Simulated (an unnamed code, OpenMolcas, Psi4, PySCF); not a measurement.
# C2H2O at 17 levels of theory: results, times and hardware

C2H2O has 5 atoms, and is taken here with a charge of −1 and with spin multiplicity 2. A run at the CCSD(T)/def2-TZVP level (105 basis functions) finished in 25 s in the unnamed code, on 1 thread of an Arm Neoverse V2.

Neighbour distances: C–O 1.16 Å, C–C 1.31 Å, C–H 1.08 Å. Single points, computed with the unnamed code. Settings: unrestricted.

| Method | Basis | Energy (hartree) | Correlation energy (hartree) | Wall time | Hardware | Notes |
| --- | --- | --- | --- | --- | --- | --- |
| PBE | aug-cc-pVDZ (87 functions) | −152.42791 | – | 29 s | 1 thread, Arm Neoverse V2 |  |
| revPBE | aug-cc-pVDZ (87 functions) | −152.56630 | – | 30 s | 1 thread, Arm Neoverse V2 |  |
| r²SCAN | aug-cc-pVDZ (87 functions) | −152.51556 | – | 69 s | 1 thread, Arm Neoverse V2 |  |
| HF | aug-cc-pVDZ (87 functions) | −151.71522 | – | 8.4 s | 1 thread, Arm Neoverse V2 |  |
| B3LYP | aug-cc-pVDZ (87 functions) | −152.60309 | – | 32 s | 1 thread, Arm Neoverse V2 |  |
| HSE06 | aug-cc-pVDZ (87 functions) | −152.41858 | – | 27 s | 1 thread, Arm Neoverse V2 |  |
| PBE0 | aug-cc-pVDZ (87 functions) | −152.42559 | – | 28 s | 1 thread, Arm Neoverse V2 |  |
| B2PLYP | aug-cc-pVDZ (87 functions) | −152.45577 | – | 25 s | 1 thread, Arm Neoverse V2 | 3 frozen orbitals |
| MP2 | aug-cc-pVDZ (87 functions) | −152.17478 | −0.45956 | 6.0 s | 1 thread, Arm Neoverse V2 | 3 frozen orbitals |
| RPA@PBE | aug-cc-pVDZ (87 functions) | −152.40452 | −0.72701 | 37 s | 1 thread, Arm Neoverse V2 | 3 frozen orbitals |
| CCSD(T) | def2-TZVP (105 functions) | −152.28908 | −0.57550 | 25 s | 1 thread, Arm Neoverse V2 | 3 frozen orbitals |
| CCSDT | STO-3G (17 functions) | −149.66000 | −0.16264 | 1.2 s | 1 thread, Arm Neoverse V1 | 3 frozen orbitals |
| CCSDT(Q) | STO-3G (17 functions) | −149.66013 | −0.16278 | 1.7 s | 1 thread, Arm Neoverse V1 | 3 frozen orbitals |
| CCSDTQ | STO-3G (17 functions) | −149.66011 | −0.16276 | 88 s | 1 thread, Arm Neoverse V1 | 3 frozen orbitals |
| full CI | STO-3G (17 functions) | −149.66011 | – | 78 s | 1 thread, Arm Neoverse V1 | 3 frozen orbitals |

No ratio to PBE/aug-cc-pVDZ is drawn for the higher levels, because of different hardware or settings or searches for a lower state. The highest filled level lies above zero in at least one run, where the extra charge is then held only by the finite basis.

The geometry is the same as above. Single points, computed with Psi4 1.11. Settings: aug-cc-pVDZ (87 functions); unrestricted.

| Method | Energy (hartree) | Correlation energy (hartree) | Hardware | Notes |
| --- | --- | --- | --- | --- |
| SVWN5 | −151.34778 | – | 1 thread, AMD EPYC 7R43 (Zen 3) |  |
| r²SCAN | −152.51543 | – | 1 thread, AMD EPYC 7R43 (Zen 3) | also forces |
| HF | −151.67568 | – | 1 thread, Intel Xeon 6975P-C (Granite Rapids) | also forces |
| B3LYP | −152.60310 | – | 1 thread, AMD EPYC 7R43 (Zen 3) |  |
| B2PLYP | −152.44353 | – | 1 thread, Intel Xeon 6975P-C (Granite Rapids) | 3 frozen orbitals; density fitting for correlation |
| MP2 | −152.13971 | −0.46403 | 1 thread, Intel Xeon 6975P-C (Granite Rapids) | 3 frozen orbitals |
| MP3 | −152.14974 | −0.47406 | 1 thread, Intel Xeon Platinum 8259CL (Cascade Lake) | 3 frozen orbitals |

The highest filled level lies above zero in at least one run, where the extra charge is then held only by the finite basis.

The geometry is the same as above. Single points, computed with PySCF 2.14.0. Settings: aug-cc-pVDZ (87 functions); unrestricted.

| Method | Energy (hartree) | Hardware | Notes |
| --- | --- | --- | --- |
| PBE | −152.42791 | 1 thread, Arm Neoverse V1 |  |
| r²SCAN | −152.51556 | 1 thread, Arm Neoverse V1 |  |
| B3LYP | −152.60309 | 1 thread, Arm Neoverse V1 |  |
| B2PLYP | −152.44350 | 1 thread, Intel Xeon Platinum 8488C (Sapphire Rapids) | 3 frozen orbitals |

The highest filled level lies above zero in at least one run, where the extra charge is then held only by the finite basis.

The geometry is the same as above. Single points, computed with OpenMolcas 26.06. Settings: aug-cc-pVDZ (87 functions); unrestricted. Each one ran with 1 thread of an Arm Neoverse V2.

| Method | Energy (hartree) |
| --- | --- |
| PBE | −152.42447 |
| r²SCAN | −152.51163 |
| HF | −151.71522 |
| B3LYP | −152.60309 |

The highest filled level lies above zero in at least one run, where the extra charge is then held only by the finite basis.

The CCSD(T)/def2-TZVP run was launched with `dft run molecule.yaml --threads 1 --pin off --max-ram 3480MiB --events-out events.jsonl --progress --plain --runs-dir runs`.

Each time is the wall time of a single run on a host shared with other jobs, which makes it rough. The times of the unnamed code are those of a development build of December 2026. Unless noted, its times include a search for a lower state from other starts. The results hold for the settings shown, and need not be converged.
